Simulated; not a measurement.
NaZn95O96: results and run times by method

The system is a supercell of composition NaZn95O96 with a charge of +1 per cell. A run at the HSE06 level (192 atoms, 1×1×1 shifted k mesh) finished in 5.5 min, on one NVIDIA GB300 GPU and 32 threads of an Arm Neoverse V2.

Cell: 192 atoms, edges of 12.920, 16.783 and 10.429 Å, angles of 90°, 11.78 Å³ per atom. Single points with forces, populations and analysis of states, computed with an electronic-structure code. Settings: a 1×1×1 shifted k mesh; no spin polarisation; symmetry off. Each one ran with one NVIDIA GB300 GPU and 32 threads of an Arm Neoverse V2.

Method  Basis        Gap (eV)  Largest force (eV/Å)  Wall time
r²SCAN  PAW, 500 eV  0.05      0.035                 23 s
HSE06   PAW, 420 eV  0.16      0.085                 5.5 min

No cost ratio is given, since the runs differ in settings. At one k point in this cell, the results of HSE06 may be off.

The HSE06 run was launched with:
    dft run in.yaml --threads 32 --pin off --max-ram 171000MiB --runs-dir r --events-out ev --progress --plain --backend cuda --devices 0,

Times are wall-clock times, each measured once on a host shared with other jobs, which makes it rough. Other jobs may have used the GPU too. The program was a development build of December 2026, and later builds may differ in speed. Gaps lie between the cell's highest filled and lowest empty level on the k mesh. The results hold for the settings shown, and need not be converged.
